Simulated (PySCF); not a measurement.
How long does B3LYP take for C7H10N2?

C7H10N2 (SMILES CC(C#N)CC(C)C#N) has 19 atoms, and is taken here as neutral and with spin multiplicity 1. An NMR calculation at the B3LYP/pcSseg-1 level (203 basis functions) finished in 32 s in PySCF, on 1 thread of an Arm Neoverse V2. Every run below took under a minute.

Neighbour distances: C–N 1.14 Å, C–C 1.45 to 1.54 Å, C–H 1.09 to 1.10 Å. NMR calculations, run with PySCF 2.14.0 (with in-house routines). Settings: pcSseg-1 (203 functions); density fitting. Each one ran with 1 thread of an Arm Neoverse V2.

Method  Mean C shielding (ppm)  Mean H shielding (ppm)  HOMO–LUMO gap (eV)  Wall time  Notes
B3LYP   126.7                   29.98                   9.43                32 s       continuum solvent, water
PBE0    133.4                   30.10                   9.55                25 s

No ratio is drawn from the two times, since the runs differ in settings.

Times are wall-clock times, each measured once on a host shared with other jobs, which makes it rough. Results belong to these settings; their convergence is not shown here.
